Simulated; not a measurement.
SnSiH4OClF at 2 levels of theory: results, times and hardware

SnSiH4OClF (SMILES [F][SnH]([Cl])[O][SiH3]) has 9 atoms, and is taken here as neutral and with spin multiplicity 3, which need not be its ground state. A run at the PBE-QIDH/def2-TZVP level (210 basis functions) needed 24 s, on 4 threads of an AMD EPYC 9R45 (Zen 5). Every run below took under a minute.

Neighbour distances include: Sn–Cl 2.30 Å, Sn–F 1.90 Å, Sn–O 1.92 Å, Si–O 1.65 Å. Single points with forces, computed with an electronic-structure code. Settings: def2-TZVP (210 functions); unrestricted; core potential. Each one ran with 4 threads of an AMD EPYC 9R45 (Zen 5).

Method              Energy (hartree)  Dipole (D)  Wall time  Notes
r²SCAN0-D3(BJ)-ATM  −1141.36580       4.34        16 s
PBE-QIDH            −1140.62239       –           24 s       16 frozen orbitals

No ratio is drawn from the two times, because of searches for a lower state.

The PBE-QIDH run was launched with:
    dft run in.yaml --threads 4 --pin off --events-out ev --progress --plain --max-ram 10444MiB

Times are wall-clock times, each measured once on a shared host, where other jobs can slow it. The times of the program are those of a development build of December 2026. Unless noted, its times include a search for a lower state from other starts. The results hold for the settings shown, and need not be converged.
